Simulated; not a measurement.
# What PBE and CCSDT(Q) cost for MoH4

MoH4 has 5 atoms, and is taken here as neutral and with spin multiplicity 5, which need not be its ground state. A run at the CCSDT(Q)/def2-SVP level (51 basis functions) needed 3.2 min, on 1 thread of an Intel Xeon at 2.5 GHz. Every run below took under five minutes.

Neighbour distances: Mo–H 1.85 Å. Single points, run with an electronic-structure code. Settings: def2-SVP (51 functions); core potential. Hardware for each run: 1 thread of an Intel Xeon at 2.5 GHz.

| Method | Energy (hartree) | Correlation energy (hartree) | Wall time | Notes |
| --- | --- | --- | --- | --- |
| PBE | −70.44324 | – | 7.0 s | unrestricted |
| r²SCAN | −70.46735 | – | 8.5 s | unrestricted; also forces |
| HF | −69.71739 | – | 8.5 s | unrestricted |
| B3LYP | −70.45936 | – | 5.5 s | unrestricted |
| BHLYP | −70.30776 | – | 6.0 s | unrestricted |
| r²SCANh | −70.44896 | – | 8.0 s | unrestricted |
| B2PLYP | −70.21966 | – | 8.0 s | 4 frozen orbitals; unrestricted |
| MP2 | −70.04113 | −0.33026 | 17 s | no frozen orbitals; restricted open-shell |
| RPA@PBE | −70.02000 | −0.31683 | 12 s | 4 frozen orbitals; unrestricted |
| CCSD(T) | −69.91133 | −0.19394 | 89 s | 4 frozen orbitals; unrestricted; also forces |
| CCSDT(Q) | −69.91275 | −0.19536 | 3.2 min | 4 frozen orbitals; unrestricted |

No ratio to PBE is drawn for the higher levels, because of different settings or searches for a lower state. CCSDT(Q) lies 1.42 millihartree below CCSD(T). A busy host probably lengthened the run of HF.

The CCSDT(Q) run was launched with `dft run in.yaml --threads 1 --pin off --events-out ev --progress --plain --max-ram 2393MiB`.

Each time is the wall time of a single run on a host shared with other jobs, which makes it rough. The program was a development build of December 2026, and later builds may differ in speed. Unless noted, its times include a search for a lower state from other starts. The results hold for the settings shown, and need not be converged.
